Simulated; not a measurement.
# How long does CCSD(T) take for Sr4O3?

Sr4O3 has 7 atoms, and is taken here as neutral and with spin multiplicity 1. A run at the CCSD(T)/def2-SVP level (134 basis functions) needed 22 s, on 4 threads of an AMD EPYC 9R45 (Zen 5), building on an earlier run. Every run below took under a minute.

Neighbour distances: Sr–Sr 3.89 to 4.03 Å, Sr–O 2.16 to 2.30 Å. Single points, run with an electronic-structure code. Settings: no search from other starts; core potential. Each run used 4 threads of an AMD EPYC 9R45 (Zen 5).

| Method | Basis | Energy (hartree) | Correlation energy (hartree) | HOMO–LUMO gap (eV) | Dipole (D) | Wall time | Notes |
| --- | --- | --- | --- | --- | --- | --- | --- |
| LDA | def2-TZVP (225 functions) | −346.91689 | – | 1.02 | – | 0.75 s | started from an earlier run |
| PBE-D4 | def2-TZVP (225 functions) | −348.67932 | – | 0.98 | 3.94 | 1.6 s | started from an earlier run; also forces |
| r²SCAN-D4 | def2-TZVP (225 functions) | −348.84167 | – | 1.08 | – | 2.4 s | started from an earlier run |
| B3LYP-D3(BJ) | def2-SVP (134 functions) | −348.64019 | – | – | – | 1.1 s |  |
| PBE0-D4 | def2-TZVP (225 functions) | −348.61754 | – | 1.75 | – | 2.1 s | started from an earlier run |
| ωB97X-V | def2-TZVP (225 functions) | −348.73477 | – | 4.03 | – | 4.8 s | started from an earlier run |
| PBE-QIDH | def2-TZVP (225 functions) | −348.35795 | – | – | – | 3.1 s | 3 frozen orbitals; started from an earlier run |
| MP2 | def2-TZVP (225 functions) | −347.77245 | −1.45568 | – | – | 2.1 s | 3 frozen orbitals; started from an earlier run |
| CCSD(T) | def2-SVP (134 functions) | −346.99642 | −0.99046 | – | – | 22 s | 3 frozen orbitals; started from an earlier run |

No ratio to PBE-D4/def2-TZVP is drawn for the higher levels, since the runs differ in settings.

The CCSD(T)/def2-SVP run was launched with `dft run in.yaml --threads 4 --pin off --events-out ev --progress --plain --max-ram 4787MiB`.

Each time is the wall time of a single run on a host shared with other jobs, which makes it rough. The times of the program are those of a development build of December 2026. The results hold for the settings shown, and need not be converged.
